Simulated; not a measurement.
How long does CCSDT(Q) take for CH4Si?

CH4Si has 6 atoms, and is taken here as neutral and with spin multiplicity 5, which need not be its ground state. A run at the CCSDT(Q)/cc-pVTZ level (120 basis functions) finished in 71 s, on one NVIDIA H100 GPU and 2 threads of an AMD EPYC 7R13 (Zen 3). Every run below took under five minutes.

Neighbour distances: Si–C 1.88 Å, Si–H 1.49 Å, C–H 1.09 Å. Single points, computed with an electronic-structure code. Settings: unrestricted.

Method    Basis                    Energy (hartree)  Correlation energy (hartree)  Dipole (D)  Wall time  Hardware                                            Notes
BLYP      cc-pVTZ (120 functions)  −329.61408        –                             –           5.5 s      1 × NVIDIA H100 + 2 threads, AMD EPYC 7R13 (Zen 3)
PBE       cc-pVTZ (120 functions)  −329.43816        –                             –           6.5 s      1 × NVIDIA H100 + 2 threads, AMD EPYC 7R13 (Zen 3)
r²SCAN    cc-pVTZ (120 functions)  −329.59480        –                             1.68        6.5 s      1 × NVIDIA H100 + 2 threads, AMD EPYC 7R13 (Zen 3)  also forces
HF        cc-pVTZ (120 functions)  −328.79395        –                             –           3.9 s      1 thread, AMD EPYC 7R13 (Zen 3)
B3LYP     cc-pVTZ (120 functions)  −329.66263        –                             –           9.5 s      1 × NVIDIA H100 + 2 threads, AMD EPYC 7R13 (Zen 3)
PBE0      cc-pVTZ (120 functions)  −329.46934        –                             1.69        4.8 s      1 × NVIDIA H100 + 2 threads, AMD EPYC 7R13 (Zen 3)  also forces
ωB97M-V   cc-pVTZ (120 functions)  −329.57056        –                             1.90        7.0 s      1 × NVIDIA H100 + 2 threads, AMD EPYC 7R13 (Zen 3)  also forces
B2PLYP    cc-pVTZ (120 functions)  −329.46992        –                             –           5.5 s      1 × NVIDIA H100 + 2 threads, AMD EPYC 7R13 (Zen 3)  6 frozen orbitals
MP2       def2-SVP (52 functions)  −328.84926        −0.21358                      –           0.91 s     1 thread, AMD EPYC 7B13 (Zen 3)                     no frozen orbitals; density fitting
RPA@PBE   cc-pVTZ (120 functions)  −329.27420        −0.50606                      –           4.4 s      1 × NVIDIA H100 + 2 threads, AMD EPYC 7R13 (Zen 3)  6 frozen orbitals
CCSD(T)   cc-pVTZ (120 functions)  −329.09509        −0.30113                      –           25 s       1 × NVIDIA H100 + 2 threads, AMD EPYC 7R13 (Zen 3)  6 frozen orbitals; also forces
CCSDT(Q)  cc-pVTZ (120 functions)  −329.09726        −0.30329                      –           71 s       1 × NVIDIA H100 + 2 threads, AMD EPYC 7R13 (Zen 3)  6 frozen orbitals

No ratio to PBE/cc-pVTZ is drawn for the higher levels, because of different hardware or settings or searches for a lower state. CCSDT(Q)/cc-pVTZ lies 2.17 millihartree below CCSD(T)/cc-pVTZ.

The CCSDT(Q)/cc-pVTZ run was launched with:
    dft run in.yaml --threads 2 --pin off --events-out ev --progress --plain --max-ram 24576MiB --backend cuda --devices 0, --max-vram 18GiB

Each time is the wall time of a single run on a host shared with other jobs, which makes it rough. Other jobs may have used the GPU too. The times of the program are those of a development build of December 2026. Unless noted, its times include a search for a lower state from other starts. Results belong to these settings; their convergence is not shown here.
